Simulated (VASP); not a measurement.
# Se: results and run times by method

The system is a crystal of composition Se. A run at the r²SCAN level (8 atoms, 8×8×8 k mesh) took 18 min in VASP, with 1 MPI rank on an AMD EPYC 7R43 (Zen 3).

Cell: 8 atoms, space group Pm-3n, edges of 5.499 Å, angles of 90°, 20.79 Å³ per atom. Single points, computed with VASP 6.6.1. Settings: plane waves to 520 eV with PAW (Se); an 8×8×8 k mesh; no spin polarisation.
- PBE: 5.4 min with 1 MPI rank on a virtual AMD Turin; no gap, pressure 0.0 GPa
- r²SCAN (also fields on a grid): 18 min with 1 MPI rank on an AMD EPYC 7R43 (Zen 3); no gap, pressure −0.1 GPa

No ratio is drawn from the two times, since the runs differ in hardware and settings. The time of r²SCAN includes a first step with PBE, which took 4.0 min. A busy host probably lengthened the runs of PBE and r²SCAN.

Each step of the r²SCAN run was launched with `mpirun -np 1 vasp_std > vasp.out`.

Each time is the wall time of a single run on a host shared with other jobs, which makes it rough. The results hold for the settings shown, and need not be converged.
